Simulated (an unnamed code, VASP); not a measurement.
# What LDA cost for SrCa

The system is a crystal of composition SrCa.

Starting cell: 2 atoms, space group P-6m2, edges of 4.128, 4.128 and 6.789 Å, angles of 90°, 90° and 120°, 50.10 Å³ per atom. Relaxations of cell and atoms, run with VASP 6.6.1. Settings: no spin polarisation.
- LDA (plane waves to 600 eV with PAW (Ca_sv, Sr_sv); 13×13×7 mesh): 6.0 min with 1 MPI rank on an Intel Xeon Platinum 8488C (Sapphire Rapids); relaxed volume 43.24 Å³/atom, no gap
- PBEsol (plane waves to 600 eV with PAW (Ca_sv, Sr_sv); 7×7×4 mesh): 65 s with 1 MPI rank on an AMD EPYC 9R45 (Zen 5); relaxed volume 46.58 Å³/atom, no gap
- r²SCAN (plane waves to 550 eV with PAW (Ca_sv, Sr_sv); 6×6×4 mesh): 6.9 min with 1 MPI rank on an Intel Xeon Platinum 8259CL (Cascade Lake); relaxed volume 49.95 Å³/atom, no gap

No ratio to LDA is drawn for r²SCAN, since the runs differ in hardware and settings. The time of r²SCAN includes a first relaxation with PBE, which took 2.4 min.

Another cell: 2 atoms, space group P-6m2, edges of 4.091, 4.091 and 6.709 Å, angles of 90°, 90° and 120°, 48.62 Å³ per atom. Single point with forces, stress, DOS, populations and fields on a grid, computed with the unnamed code. Settings: plane waves to 420 eV with PAW; a 9×9×4 k mesh; no spin polarisation; PBE0. Result: no gap, pressure 0.6 GPa.

The PBE0 run was launched with `dft run input.yaml --threads 2 --pin off --max-ram 5120MiB --backend cpu --events-out ev --progress --plain --runs-dir out`.

Times are wall-clock times, each measured once on a shared host, where other jobs can slow it. The unnamed code was a development build of December 2026. The results hold for the settings shown, and need not be converged.
